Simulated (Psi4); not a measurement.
# The cost of calculations on CH3ClIn

CH3ClIn has 6 atoms, and is taken here with a charge of +1 and with spin multiplicity 1. A run at the CCSD(T)/def2-SVP level (73 basis functions) needed 29 s in Psi4, on 1 thread of an Intel Xeon Platinum 8259CL (Cascade Lake). Every run below took under a minute.

Neighbour distances: In–Cl 2.38 Å, In–C 2.21 Å, C–H 1.09 Å. Single points, run with Psi4 1.11. Settings: def2-SVP (73 functions); core potential.

| Method | Energy (hartree) | Correlation energy (hartree) | HOMO–LUMO gap (eV) | Wall time | Hardware | Notes |
| --- | --- | --- | --- | --- | --- | --- |
| B3LYP | −689.88577 | – | 3.27 | 11 s | 1 thread, Intel Xeon 6975P-C (Granite Rapids) | also forces |
| PBE0 | −689.60013 | – | 3.77 | 11 s | 1 thread, Intel Xeon 6975P-C (Granite Rapids) | also forces |
| CCSD(T) | −688.29739 | −0.39350 | – | 29 s | 1 thread, Intel Xeon Platinum 8259CL (Cascade Lake) | 10 frozen orbitals |

No ratio to B3LYP is drawn for CCSD(T), since the runs differ in hardware and settings.

The CCSD(T) run was launched with `python job.py`.

Times are wall-clock times, each measured once on a host shared with other jobs, which makes it rough. Results belong to these settings; their convergence is not shown here.
